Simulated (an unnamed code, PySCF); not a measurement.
# Si2NH6Cl at 9 levels of theory: results, times and hardware

Si2NH6Cl (SMILES [SiH3]N[SiH2]Cl) has 10 atoms, and is taken here as neutral and with spin multiplicity 1. A run at the CCSD(T)/def2-SVP level (98 basis functions) needed 24 s in the unnamed code, on 1 thread of an Arm Neoverse V2.

Neighbour distances: Si–Cl 2.07 Å, Si–N 1.71 to 1.73 Å, Si–H 1.48 to 1.49 Å, N–H 1.01 Å. Single points, computed with the unnamed code. Settings: def2-SVP (98 functions). Each run used 1 thread of an Arm Neoverse V2.

| Method | Energy (hartree) | Correlation energy (hartree) | HOMO–LUMO gap (eV) | Wall time | Notes |
| --- | --- | --- | --- | --- | --- |
| BLYP | −1097.20840 | – | 6.06 | 7.5 s |  |
| PBE | −1096.68727 | – | 6.07 | 7.5 s |  |
| r²SCAN | −1097.14927 | – | 6.81 | 18 s |  |
| HF | −1095.03981 | – | 15.04 | 3.3 s |  |
| B3LYP | −1097.31894 | – | 7.87 | 9.9 s |  |
| PBE0 | −1096.79858 | – | 8.34 | 9.6 s |  |
| MP2 | −1095.53945 | −0.49964 | – | 3.9 s | 16 frozen orbitals |
| CCSD(T) | −1095.60927 | −0.56946 | – | 24 s | 16 frozen orbitals |

On like hardware and at like settings, r²SCAN took about 2.4 times as long as PBE, PBE0 about 1.3 times and MP2 about 0.52 times. A ratio under one can come from fewer iterations or a quieter host. No ratio to PBE is drawn for CCSD(T), since the runs differ in settings. MP2 gives 88 % of the correlation energy of CCSD(T).

The geometry is the same as above. Single points with forces, computed with PySCF 2.14.0. Each one ran with 1 thread of an Intel Xeon at 2.7 GHz.

| Method | Basis | Energy (hartree) | Correlation energy (hartree) | HOMO–LUMO gap (eV) | Dipole (D) | Notes |
| --- | --- | --- | --- | --- | --- | --- |
| PBE | STO-3G (38 functions) | −1084.56351 | – | 7.07 | 3.00 |  |
| TPSS | 6-31G (60 functions) | −1097.53673 | – | 6.20 | 2.63 |  |
| HF | def2-SVP (98 functions) | −1095.03981 | – | 15.04 | 2.01 |  |
| PBE0 | def2-SVP (98 functions) | −1096.79858 | – | 8.34 | 1.88 |  |
| MP2 | cc-pVDZ (98 functions) | −1095.91009 | −0.50461 | – | – | 16 frozen orbitals |

The CCSD(T)/def2-SVP run was launched with `dft run in.yaml --threads 1 --pin off --max-ram 2610MiB --events-out events.jsonl --progress --plain --runs-dir runs`.

Times are wall-clock times, each measured once on a host shared with other jobs, which makes it rough. The times of the unnamed code are those of a development build of December 2026. Unless noted, its times include a search for a lower state from other starts. The results hold for the settings shown, and need not be converged.
